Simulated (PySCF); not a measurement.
# How long does PBE0 take for C7H12O?

C7H12O (SMILES COC1CC1C1CC1) has 20 atoms, and is taken here as neutral and with spin multiplicity 1. An NMR calculation at the PBE0/pcSseg-1 level (196 basis functions) finished in 25 s in PySCF, on 1 thread of an Arm Neoverse V2. Every run below took under a minute.

Neighbour distances: C–O 1.39 to 1.41 Å, C–C 1.49 to 1.51 Å, C–H 1.08 to 1.10 Å. NMR calculations with field gradients, computed with PySCF 2.14.0 (with in-house routines). Settings: density fitting. Each run used 1 thread of an Arm Neoverse V2.

| Method | Basis | Mean C shielding (ppm) | Mean H shielding (ppm) | HOMO–LUMO gap (eV) | Wall time |
| --- | --- | --- | --- | --- | --- |
| KT2 | IGLO-II (248 functions) | 162.8 | 30.80 | 6.09 | 46 s |
| PBE0 | pcSseg-1 (196 functions) | 159.0 | 30.40 | 8.24 | 25 s |

No cost ratio is given, since the runs differ in settings.

Each time is the wall time of a single run on a host shared with other jobs, which makes it rough. Results belong to these settings; their convergence is not shown here.
